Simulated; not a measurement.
# Timings for CaF2: PBE and r²SCAN

The system is a crystal of composition CaF2. A run at the r²SCAN level (3 atoms, 6×6×6 k mesh) needed 4.4 s, on 1 thread of an AMD EPYC 7R43 (Zen 3), building on an earlier run. Every run below took under a minute.

Cell: 3 atoms, space group P-3m1, edges of 3.586, 3.586 and 4.306 Å, angles of 90°, 90° and 120°, 15.98 Å³ per atom. Single points, computed with an electronic-structure code. Settings: a 6×6×6 k mesh; no spin polarisation; started from an earlier run. Each one ran with 1 thread of an AMD EPYC 7R43 (Zen 3).
- PBE-D3(BJ) (plane waves to 420 eV with PAW; also bands on a path): 3.9 s; gap 6.59 eV
- r²SCAN (plane waves to 500 eV with PAW; also analysis of states): 4.4 s; gap 7.26 eV

No cost ratio is given, since the runs differ in settings.

Starting cell: 3 atoms, space group P-3m1, edges of 3.559, 3.559 and 4.835 Å, angles of 90°, 90° and 120°, 17.68 Å³ per atom. Relaxation of cell and atoms, run with an electronic-structure code. Further output: fields on a grid. Settings: plane waves to 500 eV with PAW; a 12×12×6 k mesh; no spin polarisation. r²SCAN+rVV10 took 41 s on 2 threads of an AMD EPYC 7R13 (Zen 3). Result: relaxed volume 15.23 Å³/atom, gap 7.21 eV.

The r²SCAN run was launched with `dft run input.yaml --threads 1 --pin off --max-ram 2048MiB --backend cpu --events-out ev --progress --plain --runs-dir out`.

Times are wall-clock times, each measured once on a host shared with other jobs, which makes it rough. The program was a development build of December 2026, and later builds may differ in speed. Gaps are read on the k mesh, which can miss the band edges. The results hold for the settings shown, and need not be converged.
